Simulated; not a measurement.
The cost of calculations on CH3AlBF2NO

CH3AlBF2NO has 10 atoms, and is taken here as neutral and with spin multiplicity 1. A run at the CCSD(T)/def2-TZVPP level (270 basis functions) finished in 1.9 min, on 4 threads of an AMD EPYC 9R45 (Zen 5).

Neighbour distances include: Al–F 1.67 Å, Al–N 1.91 Å, Al–C 2.06 Å, Al–B 2.55 Å. Single points, computed with an electronic-structure code. Hardware for each run: 4 threads of an AMD EPYC 9R45 (Zen 5).

Method     Basis                       Energy (hartree)  Correlation energy (hartree)  HOMO–LUMO gap (eV)  Dipole (D)  Wall time  Notes
BLYP-D4    def2-TZVPP (270 functions)  −637.14265        –                             2.08                –           1.4 s
revPBE-D4  def2-TZVPP (270 functions)  −637.01907        –                             2.02                –           1.4 s
B97M-V     def2-TZVPP (270 functions)  −637.03655        –                             2.58                –           4.8 s
r²SCAN-D4  def2-TZVPP (270 functions)  −636.97262        –                             2.40                4.44        3.0 s      also forces
HSE06-D4   def2-TZVPP (270 functions)  −636.63399        –                             3.59                –           1.9 s
LC-ωPBE    def2-TZVPP (270 functions)  −636.85647        –                             9.59                –           1.6 s
PBE0-D4    def2-TZVPP (270 functions)  −636.65796        –                             4.38                –           2.0 s
B2PLYP     def2-TZVPP (270 functions)  −636.81917        –                             –                   –           4.0 s      11 frozen orbitals
MP2        def2-QZVPP (502 functions)  −636.12515        −1.35493                      –                   –           15 s       11 frozen orbitals
RPA@PBE    def2-TZVPP (270 functions)  −636.60339        −1.94925                      –                   –           3.8 s      11 frozen orbitals
CCSD(T)    def2-TZVPP (270 functions)  −636.06670        −1.32203                      –                   –           1.9 min    11 frozen orbitals

At the same numerical settings on the same kind of machine, B2PLYP/def2-TZVPP took about 2.7 times as long as BLYP-D4/def2-TZVPP, RPA@PBE/def2-TZVPP about 2.6 times and CCSD(T)/def2-TZVPP about 78 times. No ratio to BLYP-D4/def2-TZVPP is drawn for r²SCAN-D4/def2-TZVPP or MP2/def2-QZVPP, since the runs differ in settings.

Times are wall-clock times, each measured once on a host shared with other jobs, which makes it rough. The times of the program are those of a development build of December 2026. Unless noted, its times include a search for a lower state from other starts. The results hold for the settings shown, and need not be converged.
